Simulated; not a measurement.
# Timings for MoSi4H12O4: PBE, PBE0 and more

MoSi4H12O4 has 21 atoms, and is taken here with a charge of −1 and with spin multiplicity 2. A run at the PBE0-D4/def2-TZVP level (384 basis functions) needed 89 s, on 4 threads of an Arm Neoverse V1. Every run below took under five minutes.

Neighbour distances: Mo–Si 3.30 to 3.31 Å, Mo–O 1.88 to 1.95 Å, Si–O 1.68 to 1.71 Å, Si–H 1.50 to 1.51 Å. Single points, computed with an electronic-structure code. Settings: def2-TZVP (384 functions); unrestricted; no search from other starts; core potential. Each run used 4 threads of an Arm Neoverse V1.
- PBE-D4 (started from an earlier run): 24 s; energy −1533.85854 hartree
- r²SCAN-D4 (started from an earlier run): 51 s; energy −1534.53737 hartree
- PBE0-D4: 89 s; energy −1533.92223 hartree

No ratio to PBE-D4 is drawn for r²SCAN-D4 or PBE0-D4, because of different settings or a start from an earlier run. The highest filled level lies above zero in at least one run, where the extra charge is then held only by the finite basis. ⟨S²⟩ of the unrestricted determinant reaches 0.96, against 0.75 for a pure spin state.

The PBE0-D4 run was launched with `dft run in.yaml --threads 4 --pin off --events-out ev --progress --plain --max-ram 6963MiB`.

Each time is the wall time of a single run on a shared host, where other jobs can slow it. The program was a development build of December 2026, and later builds may differ in speed. The results hold for the settings shown, and need not be converged.
